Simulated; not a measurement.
# CH8InOSi: results and run times by method

CH8InOSi (SMILES C[SiH2][OH+][InH2]) has 12 atoms, and is taken here with a charge of +1 and with spin multiplicity 1. A run at the CCSD(T)/def2-SVP level (112 basis functions) took 14 s, on 2 threads of an Arm Neoverse V1. Every run below took under a minute.

Neighbour distances include: In–O 2.23 Å, Si–O 1.78 Å, Si–C 1.85 Å, In–H 1.68 Å. Single points, computed with an electronic-structure code. Settings: core potential. Each run used 2 threads of an Arm Neoverse V1.
- PBE0 (def2-TZVPD, 248 functions; also forces): 13 s; energy −597.36557 hartree, HOMO–LUMO gap 6.97 eV
- MP2 (def2-TZVPP, 266 functions; 11 frozen orbitals): 7.8 s; energy −596.24944 hartree, correlation energy −0.82804 hartree
- CCSD(T) (def2-SVP, 112 functions; 11 frozen orbitals): 14 s; energy −595.75927 hartree, correlation energy −0.58853 hartree

No ratio to PBE0/def2-TZVPD is drawn for MP2/def2-TZVPP or CCSD(T)/def2-SVP, since the runs differ in settings.

Another geometry was used too. Neighbour distances include: In–O 2.26 Å, Si–O 1.74 Å, Si–C 1.90 Å, In–H 1.69 to 1.71 Å. Single point, computed with an electronic-structure code. Settings: def2-SVP (112 functions); no search from other starts; core potential. r²SCAN-D4 took 2.4 s on 2 threads of an Arm Neoverse V1. Result: energy −597.34553 hartree.

The CCSD(T)/def2-SVP run was launched with `dft run input.yaml --threads 2 --pin off --max-ram 4350MiB --events-out events.jsonl --progress --plain --runs-dir runs`.

Times are wall-clock times, each measured once on a shared host, where other jobs can slow it. The program was a development build of December 2026, and later builds may differ in speed. Unless noted, its times include a search for a lower state from other starts. Results belong to these settings; their convergence is not shown here.
